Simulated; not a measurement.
# Timings for C5H6OSeSi: r²SCAN, CCSD(T) and more

C5H6OSeSi (SMILES O=Cc1c[se]cc1[SiH3]) has 14 atoms, and is taken here as neutral and with spin multiplicity 1. A run at the CCSD(T)/def2-SVP level (164 basis functions) finished in 2.5 min, on 2 threads of an Intel Xeon at 2.7 GHz. Every run below took under five minutes.

Neighbour distances include: C–Se 1.84 to 1.86 Å, Si–C 1.89 Å, C–O 1.21 Å, C–C 1.37 to 1.47 Å. Single points, run with an electronic-structure code. Each run used 2 threads of an Intel Xeon at 2.7 GHz.

| Method | Basis | Energy (hartree) | Correlation energy (hartree) | Wall time | Notes |
| --- | --- | --- | --- | --- | --- |
| MP2 | def2-TZVPP (360 functions) | −2957.96733 | −1.41506 | 48 s | 20 frozen orbitals |
| CCSD(T) | def2-SVP (164 functions) | −2957.10604 | −1.25760 | 2.5 min | 20 frozen orbitals |

No cost ratio is given, since the runs differ in settings.

Another geometry was used too. Neighbour distances include: C–Se 1.84 to 1.87 Å, Si–C 1.89 Å, C–O 1.21 Å, C–C 1.35 to 1.44 Å. Single point, run with an electronic-structure code. Settings: def2-SVP (164 functions); no search from other starts. r²SCAN-D4 took 6.3 s on 2 threads of an Intel Xeon at 2.7 GHz. Result: energy −2959.62447 hartree, HOMO–LUMO gap 3.69 eV.

The CCSD(T)/def2-SVP run was launched with `dft run input.yaml --threads 2 --pin off --max-ram 5220MiB --events-out events.jsonl --progress --plain --runs-dir runs`.

Each time is the wall time of a single run on a shared host, where other jobs can slow it. The program was a development build of December 2026, and later builds may differ in speed. Unless noted, its times include a search for a lower state from other starts. Results belong to these settings; their convergence is not shown here.
